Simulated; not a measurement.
# Timings for GaSiH5: PBE, CCSD(T) and more

GaSiH5 has 7 atoms, and is taken here with a charge of −1 and with spin multiplicity 2. A run at the CCSD(T)/def2-TZVPD level (142 basis functions) finished in 7.5 s, on one NVIDIA H100 GPU and 2 threads of an AMD EPYC 7R13 (Zen 3), building on an earlier run. Every run below took under ten seconds.

Neighbour distances: Ga–Si 2.42 Å, Ga–H 1.58 Å, Si–H 1.48 to 1.49 Å. Single points, run with an electronic-structure code. Settings: def2-TZVPD (142 functions); unrestricted.

| Method | Energy (hartree) | Correlation energy (hartree) | Wall time | Hardware | Notes |
| --- | --- | --- | --- | --- | --- |
| PBE-D4 | −2216.89989 | – | 2.5 s | 2 threads, AMD EPYC 7R13 (Zen 3) | no search from other starts; started from an earlier run |
| r²SCAN-D4 | −2217.31325 | – | 4.7 s | 2 threads, AMD EPYC 7R13 (Zen 3) | no search from other starts; started from an earlier run |
| PBE0-D4 | −2216.97294 | – | 3.1 s | 2 threads, AMD EPYC 7R13 (Zen 3) |  |
| CCSD(T) | −2215.49428 | −0.42285 | 7.5 s | 1 × NVIDIA H100 + 2 threads, AMD EPYC 7R13 (Zen 3) | 14 frozen orbitals; no search from other starts; started from an earlier run |

No ratio to PBE-D4 is drawn for r²SCAN-D4, PBE0-D4 or CCSD(T), because of different hardware or settings or a start from an earlier run. The highest filled level lies above zero in at least one run, where the extra charge is then held only by the finite basis.

The CCSD(T) run was launched with `dft run in.yaml --threads 2 --pin off --events-out ev --progress --plain --max-ram 32768MiB --backend cuda --devices 0, --max-vram 18GiB`.

Each time is the wall time of a single run on a host shared with other jobs, which makes it rough. Other jobs may have used the GPU too. The times of the program are those of a development build of December 2026. Unless noted, its times include a search for a lower state from other starts. The results hold for the settings shown, and need not be converged.
